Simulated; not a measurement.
# What HF and r²SCAN cost for Si2NH4

Si2NH4 (SMILES [N]=[SiH][SiH3]) has 7 atoms, and is taken here as neutral and with spin multiplicity 2. A run at the r²SCAN-D4/def2-SVP level (70 basis functions) finished in 3.3 s, on 1 thread of an Intel Xeon Platinum 8259CL (Cascade Lake). Every run below took under ten seconds.

Neighbour distances: Si–Si 2.36 Å, Si–N 1.58 Å, Si–H 1.45 to 1.47 Å. Single points, computed with an electronic-structure code. Settings: unrestricted. Each run used 1 thread of an Intel Xeon Platinum 8259CL (Cascade Lake).
- r²SCAN-D4 (def2-SVP, 70 functions; no search from other starts): 3.3 s; energy −635.69803 hartree
- HF (STO-3G, 27 functions): 0.72 s; energy −627.17753 hartree

No cost ratio is given, since the runs differ in settings. ⟨S²⟩ of the unrestricted determinant reaches 1.35, against 0.75 for a pure spin state.

The r²SCAN-D4/def2-SVP run was launched with `dft run input.yaml --threads 1 --pin off --max-ram 2610MiB --events-out events.jsonl --progress --plain --runs-dir runs`.

Times are wall-clock times, each measured once on a host shared with other jobs, which makes it rough. The program was a development build of December 2026, and later builds may differ in speed. Unless noted, its times include a search for a lower state from other starts. Results belong to these settings; their convergence is not shown here.
